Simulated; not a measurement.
# What HF and r²SCAN cost for C2H2OSn

C2H2OSn has 6 atoms, and is taken here with a charge of +1 and with spin multiplicity 2. A run at the r²SCAN-D4/def2-SVP level (78 basis functions) took 10 s, on 1 thread of an Arm Neoverse V1.

Neighbour distances include: Sn–O 2.35 Å, C–O 1.34 Å, C–C 1.20 Å, O–H 0.97 Å. Single points, run with an electronic-structure code. Settings: unrestricted. Each one ran with 1 thread of an Arm Neoverse V1.

| Method | Basis | Energy (hartree) | Wall time | Notes |
| --- | --- | --- | --- | --- |
| r²SCAN-D4 | def2-SVP (78 functions) | −366.43005 | 10 s | no search from other starts; core potential |
| HF | STO-3G (44 functions) | −6112.81418 | 6.9 s |  |

No ratio is drawn from the two times, since the runs differ in settings.

The r²SCAN-D4/def2-SVP run was launched with `dft run input.yaml --threads 1 --pin off --max-ram 2610MiB --events-out events.jsonl --progress --plain --runs-dir runs`.

Times are wall-clock times, each measured once on a host shared with other jobs, which makes it rough. The program was a development build of December 2026, and later builds may differ in speed. Unless noted, its times include a search for a lower state from other starts. The results hold for the settings shown, and need not be converged.
